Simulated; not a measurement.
# Timings for SbH2Cl: PBE, full CI and more

SbH2Cl (SMILES [Cl][SbH2]) has 4 atoms, and is taken here as neutral and with spin multiplicity 3, which need not be its ground state. A run at the full CI/STO-3G level (38 basis functions) needed 1.1 s, on 1 thread of an Arm Neoverse V2. Every run below took under a minute.

Neighbour distances: Sb–Cl 2.36 Å, Sb–H 1.71 Å. Single points, computed with an electronic-structure code. Settings: STO-3G (38 functions); unrestricted. Hardware for each run: 1 thread of an Arm Neoverse V2.

| Method | Energy (hartree) | Correlation energy (hartree) | Wall time | Notes |
| --- | --- | --- | --- | --- |
| PBE | −6708.85777 | – | 3.3 s |  |
| revPBE | −6709.24981 | – | 2.9 s |  |
| r²SCAN | −6709.86269 | – | 9.9 s |  |
| HF | −6706.96344 | – | 1.1 s |  |
| HSE06 | −6709.28194 | – | 3.6 s |  |
| PBE0 | −6709.26681 | – | 3.3 s |  |
| ωB97M-V | −6709.82345 | – | 37 s |  |
| B2PLYP | −6709.01754 | – | 3.6 s | 23 frozen orbitals |
| MP2 | −6706.99194 | −0.02850 | 1.4 s | 23 frozen orbitals |
| RPA@PBE | −6707.05188 | −0.10915 | 3.3 s | 23 frozen orbitals |
| CCSD(T) | −6707.01056 | −0.04712 | 1.2 s | 23 frozen orbitals |
| CCSDT | −6707.01091 | −0.04747 | 1.1 s | 23 frozen orbitals |
| CCSDT(Q) | −6707.01093 | −0.04749 | 1.6 s | 23 frozen orbitals |
| full CI | −6707.01092 | – | 1.1 s | 23 frozen orbitals |

No ratio to PBE is drawn for the higher levels, because of different settings or searches for a lower state. CCSDT(Q) lies 0.37 millihartree below CCSD(T).

The full CI run was launched with `dft run molecule.yaml --threads 1 --pin off --max-ram 2610MiB --events-out events.jsonl --progress --plain --runs-dir runs`.

Times are wall-clock times, each measured once on a shared host, where other jobs can slow it. The program was a development build of December 2026, and later builds may differ in speed. Unless noted, its times include a search for a lower state from other starts. The results hold for the settings shown, and need not be converged.
